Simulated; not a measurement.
# Timings for C4H7O: HF and r²SCAN

C4H7O (SMILES CC=C[CH]O) has 12 atoms, and is taken here as neutral and with spin multiplicity 2. A run at the r²SCAN-D4/def2-SVP level (105 basis functions) needed 5.1 s, on 2 threads of an Intel Xeon at 2.5 GHz (Skylake/Cascade Lake). Every run below took under ten seconds.

Neighbour distances: C–O 1.36 Å, C–C 1.37 to 1.49 Å, O–H 0.97 Å, C–H 1.08 to 1.09 Å. Single points, computed with an electronic-structure code. Settings: unrestricted. Hardware for each run: 2 threads of an Intel Xeon at 2.5 GHz (Skylake/Cascade Lake).

| Method | Basis | Energy (hartree) | Wall time | Notes |
| --- | --- | --- | --- | --- |
| r²SCAN-D4 | def2-SVP (105 functions) | −231.49472 | 5.1 s | no search from other starts |
| HF | STO-3G (32 functions) | −227.47257 | 0.51 s |  |

No ratio is drawn from the two times, since the runs differ in settings. ⟨S²⟩ of the unrestricted determinant reaches 1.03, against 0.75 for a pure spin state.

The r²SCAN-D4/def2-SVP run was launched with `dft run input.yaml --threads 2 --pin off --max-ram 4350MiB --events-out events.jsonl --progress --plain --runs-dir runs`.

Times are wall-clock times, each measured once on a host shared with other jobs, which makes it rough. The program was a development build of December 2026, and later builds may differ in speed. Unless noted, its times include a search for a lower state from other starts. The results hold for the settings shown, and need not be converged.
